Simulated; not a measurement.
# AlSiH2OCl at 2 levels of theory: results, times and hardware

AlSiH2OCl (SMILES Cl[Si+]1[O][AlH2-]1) has 6 atoms, and is taken here as neutral and with spin multiplicity 1. A run at the r²SCAN-D4/def2-SVP level (78 basis functions) took 4.5 s, on 1 thread of an Arm Neoverse N1. Every run below took under ten seconds.

Neighbour distances include: Si–Cl 2.03 Å, Al–Si 2.52 Å, Si–O 1.63 Å, Al–O 1.73 Å. Single points, run with an electronic-structure code. Each one ran with 1 thread of an Arm Neoverse N1.
- r²SCAN-D4 (def2-SVP, 78 functions; no search from other starts): 4.5 s; energy −1068.13642 hartree, HOMO–LUMO gap 3.84 eV
- HF (STO-3G, 34 functions): 0.34 s; energy −1054.27902 hartree

No cost ratio is given, since the runs differ in settings.

The r²SCAN-D4/def2-SVP run was launched with `dft run input.yaml --threads 1 --pin off --max-ram 2610MiB --events-out events.jsonl --progress --plain --runs-dir runs`.

Times are wall-clock times, each measured once on a host shared with other jobs, which makes it rough. The times of the program are those of a development build of December 2026. Unless noted, its times include a search for a lower state from other starts. Results belong to these settings; their convergence is not shown here.
